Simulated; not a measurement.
# GeH3Cl2F: results and run times by method

GeH3Cl2F has 7 atoms, and is taken here as neutral and with spin multiplicity 1. A geometry optimisation at the PBE0-D4/def2-SVP level (97 basis functions) took 49 s, on 2 threads of an Arm Neoverse V2. Every run below took under a minute.

Neighbour distances at the start: Ge–Cl 2.14 Å, Ge–F 1.73 Å, Ge–H 1.53 to 1.54 Å, Cl–H 1.33 Å. No bond of normal length joins GeH2ClF and HCl, which come within 1.87 Å. Geometry optimisation, computed with an electronic-structure code. Settings: def2-SVP (97 functions). PBE0-D4 took 49 s on 2 threads of an Arm Neoverse V2. Result: energy −3097.83618 hartree, dipole 1.21 D.

Neighbour distances at the start: Ge–Cl 2.15 Å, Ge–F 1.72 Å, Ge–H 1.52 to 1.53 Å, Cl–H 1.33 Å. No bond of normal length joins GeH2ClF and HCl, which come within 2.12 Å. Geometry optimisation, run with an electronic-structure code. Settings: def2-SVP (97 functions). r²SCAN-D4 took 15 s on 4 threads of an Arm Neoverse V1. Result: energy −3098.39250 hartree, dipole 1.25 D.

The PBE0-D4 run was launched with `dft run input.yaml --threads 2 --pin off --max-ram 3072MiB --backend cpu --events-out ev --progress --plain --runs-dir out`.

Each time is the wall time of a single run on a host shared with other jobs, which makes it rough. The times of the program are those of a development build of December 2026. Unless noted, its times include a search for a lower state from other starts. Results belong to these settings; their convergence is not shown here.
